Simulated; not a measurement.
# How long does CCSD(T) take for C4H11FNSi?

C4H11FNSi (SMILES F[SiH]1CC[NH2+]CC1) has 18 atoms, and is taken here with a charge of +1 and with spin multiplicity 1. A run at the CCSD(T)/def2-SVP level (157 basis functions) took 11 s, on 4 threads of an Intel Xeon 6975P-C (Granite Rapids). Every run below took under a minute.

Neighbour distances include: Si–F 1.62 Å, Si–C 1.89 to 1.90 Å, C–N 1.53 Å, C–C 1.52 Å. Single points, computed with an electronic-structure code. Hardware for each run: 4 threads of an Intel Xeon 6975P-C (Granite Rapids).

| Method | Basis | Energy (hartree) | Correlation energy (hartree) | Wall time | Notes |
| --- | --- | --- | --- | --- | --- |
| MP2 | def2-TZVPP (382 functions) | −601.95094 | −1.25784 | 6.3 s | 11 frozen orbitals |
| CCSD(T) | def2-SVP (157 functions) | −601.33536 | −1.11156 | 11 s | 11 frozen orbitals |

No cost ratio is given, since the runs differ in settings.

Another geometry was used too. Neighbour distances include: Si–F 1.60 Å, Si–C 1.92 Å, C–N 1.50 Å, C–C 1.52 Å. Single point, computed with an electronic-structure code. Settings: def2-SVP (157 functions); no search from other starts. r²SCAN-D4 took 1.1 s on 4 threads of an Intel Xeon 6975P-C (Granite Rapids). Result: energy −602.43914 hartree.

The CCSD(T)/def2-SVP run was launched with `dft run input.yaml --threads 4 --pin off --max-ram 7830MiB --events-out events.jsonl --progress --plain --runs-dir runs`.

Each time is the wall time of a single run on a shared host, where other jobs can slow it. The program was a development build of December 2026, and later builds may differ in speed. Unless noted, its times include a search for a lower state from other starts. The results hold for the settings shown, and need not be converged.
